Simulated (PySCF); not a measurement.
# What mPW1PW91 and PBE0 cost for C3H11NSi2

C3H11NSi2 has 17 atoms, and is taken here as neutral and with spin multiplicity 1. An NMR calculation at the PBE0/pcSseg-1 level (171 basis functions) took 34 s in PySCF, on 1 thread of an Arm Neoverse N1. Every run below took under a minute.

Neighbour distances include: Si–Si 2.64 Å, Si–C 1.89 to 1.91 Å, C–N 1.46 Å, Si–H 1.49 to 1.50 Å. NMR calculations, computed with PySCF 2.14.0 (with in-house routines). Settings: pcSseg-1 (171 functions); density fitting. Hardware for each run: 1 thread of an Arm Neoverse N1.

| Method | Mean C shielding (ppm) | Mean H shielding (ppm) | HOMO–LUMO gap (eV) | Wall time | Notes |
| --- | --- | --- | --- | --- | --- |
| PBE0 | 179.7 | 29.17 | 7.28 | 34 s | continuum solvent, chloroform |
| mPW1PW91 | 178.5 | 29.31 | 7.41 | 32 s |  |

No ratio is drawn from the two times, since the runs differ in settings.

Times are wall-clock times, each measured once on a host shared with other jobs, which makes it rough. The results hold for the settings shown, and need not be converged.
